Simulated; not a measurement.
# C4H9FGe: results and run times by method

C4H9FGe (SMILES C=C(CF)[CH2][GeH3]) has 15 atoms, and is taken here as neutral and with spin multiplicity 1. A run at the r²SCAN-D4/def2-SVP level (147 basis functions) needed 3.6 s, on 4 threads of an Arm Neoverse N1. Every run below took under ten seconds.

Neighbour distances include: Ge–C 1.99 Å, C–F 1.39 Å, C–C 1.32 to 1.50 Å, Ge–H 1.49 to 1.50 Å. Single points, run with an electronic-structure code. Each run used 4 threads of an Arm Neoverse N1.
- r²SCAN-D4 (def2-SVP, 147 functions; no search from other starts): 3.6 s; energy −2334.04665 hartree
- HF (STO-3G, 52 functions): 0.34 s; energy −2304.63191 hartree

No cost ratio is given, since the runs differ in settings.

The r²SCAN-D4/def2-SVP run was launched with `dft run input.yaml --threads 4 --pin off --max-ram 7830MiB --events-out events.jsonl --progress --plain --runs-dir runs`.

Each time is the wall time of a single run on a shared host, where other jobs can slow it. The times of the program are those of a development build of December 2026. Unless noted, its times include a search for a lower state from other starts. Results belong to these settings; their convergence is not shown here.
